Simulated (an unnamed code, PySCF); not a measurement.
# How long does CCSD(T) take for C2H3F3S?

C2H3F3S (SMILES CSC(F)(F)F) has 9 atoms, and is taken here as neutral and with spin multiplicity 1. A run at the CCSD(T)/def2-TZVPP level (239 basis functions) needed 2.3 min in the unnamed code, on 4 threads of an AMD EPYC 7B13 (Zen 3).

Neighbour distances: C–S 1.80 Å, C–F 1.33 to 1.34 Å, C–H 1.09 Å. Single points, run with the unnamed code. Hardware for each run: 4 threads of an AMD EPYC 7B13 (Zen 3).

| Method | Basis | Energy (hartree) | Correlation energy (hartree) | HOMO–LUMO gap (eV) | Dipole (D) | Wall time | Notes |
| --- | --- | --- | --- | --- | --- | --- | --- |
| LDA | def2-TZVPP (239 functions) | −771.94717 | – | 5.17 | – | 1.2 s |  |
| BLYP-D4 | def2-TZVPP (239 functions) | −775.87506 | – | 5.22 | – | 1.6 s |  |
| B97M-V | def2-TZVPP (239 functions) | −775.71320 | – | 5.92 | – | 6.0 s |  |
| r²SCAN-D4 | def2-TZVPP (239 functions) | −775.73167 | – | 5.82 | 2.27 | 3.6 s | also forces |
| HSE06-D4 | def2-TZVPP (239 functions) | −775.38975 | – | 6.81 | – | 2.8 s |  |
| PBE0-D4 | def2-TZVPP (239 functions) | −775.41355 | – | 7.60 | – | 2.5 s |  |
| r²SCAN0-D4 | def2-TZVPP (239 functions) | −775.67733 | – | 7.96 | – | 3.7 s |  |
| PBE-QIDH | def2-TZVPP (239 functions) | −775.27414 | – | – | – | 4.3 s | 10 frozen orbitals |
| MP2 | def2-QZVPP (445 functions) | −774.89578 | −1.36143 | – | – | 16 s | 10 frozen orbitals |
| RPA@PBE | def2-TZVPP (239 functions) | −775.36367 | −1.93513 | – | – | 4.2 s | 10 frozen orbitals |
| CCSD(T) | def2-TZVPP (239 functions) | −774.83206 | −1.32535 | – | – | 2.3 min | 10 frozen orbitals |

With matching settings and hardware, PBE-QIDH/def2-TZVPP took about 3.7 times as long as LDA/def2-TZVPP, RPA@PBE/def2-TZVPP about 3.6 times and CCSD(T)/def2-TZVPP about 120 times. No ratio to LDA/def2-TZVPP is drawn for r²SCAN-D4/def2-TZVPP or MP2/def2-QZVPP, since the runs differ in settings.

Neighbour distances: C–S 1.80 Å, C–F 1.33 to 1.34 Å, C–H 1.09 Å. Single points with forces, run with PySCF 2.14.0. Hardware for each run: 1 thread of an Intel Xeon at 2.7 GHz.

| Method | Basis | Energy (hartree) | HOMO–LUMO gap (eV) | Dipole (D) |
| --- | --- | --- | --- | --- |
| PBE | 6-311G** (134 functions) | −775.30304 | 5.36 | 2.06 |
| HF | def2-SVP (103 functions) | −772.90012 | 14.93 | 2.61 |
| PBE0 | def2-SVP (103 functions) | −774.81433 | 8.08 | 2.20 |

The CCSD(T)/def2-TZVPP run was launched with `dft run in.yaml --threads 4 --pin off --events-out ev --progress --plain --max-ram 10444MiB`.

Times are wall-clock times, each measured once on a host shared with other jobs, which makes it rough. The times of the unnamed code are those of a development build of December 2026. Unless noted, its times include a search for a lower state from other starts. The results hold for the settings shown, and need not be converged.
